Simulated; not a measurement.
Timings for C2N: PBE, MP2 and more

C2N (SMILES [C-]C#N) has 3 atoms, and is taken here with a charge of −1 and with spin multiplicity 3, which need not be its ground state. A geometry optimisation at the MP2/def2-TZVPPD level (111 basis functions) finished in 23 s, on 1 thread of an Arm Neoverse V2.

Neighbour distances at the start: C–N 1.20 Å, C–C 1.35 Å. Geometry optimisations, computed with an electronic-structure code. Settings: def2-TZVPPD (111 functions); unrestricted.

Method     Energy (hartree)  Correlation energy (hartree)  Wall time  Hardware                                        Notes
PBE-D4     −130.74721        –                             5.2 s      2 threads, Intel Xeon 6975P-C (Granite Rapids)
r²SCAN-D4  −130.83234        –                             6.2 s      2 threads, Intel Xeon 6975P-C (Granite Rapids)
B3LYP-D4   −130.91052        –                             6.3 s      2 threads, Intel Xeon 6975P-C (Granite Rapids)
B2PLYP     −130.79719        –                             16 s       2 threads, Intel Xeon 6975P-C (Granite Rapids)  3 frozen orbitals
MP2        −130.57261        −0.42381                      23 s       1 thread, Arm Neoverse V2                       3 frozen orbitals

No ratio to PBE-D4 is drawn for the higher levels, because of different hardware or settings or possibly different numbers of steps. ⟨S²⟩ of the unrestricted determinant reaches 2.20, against 2.00 for a pure spin state.

The MP2 run was launched with:
    dft run input.yaml --threads 1 --pin off --max-ram 2560MiB --backend cpu --events-out ev --progress --plain --runs-dir out

Times are wall-clock times, each measured once on a shared host, where other jobs can slow it. The times of the program are those of a development build of December 2026. Unless noted, its times include a search for a lower state from other starts. The results hold for the settings shown, and need not be converged.
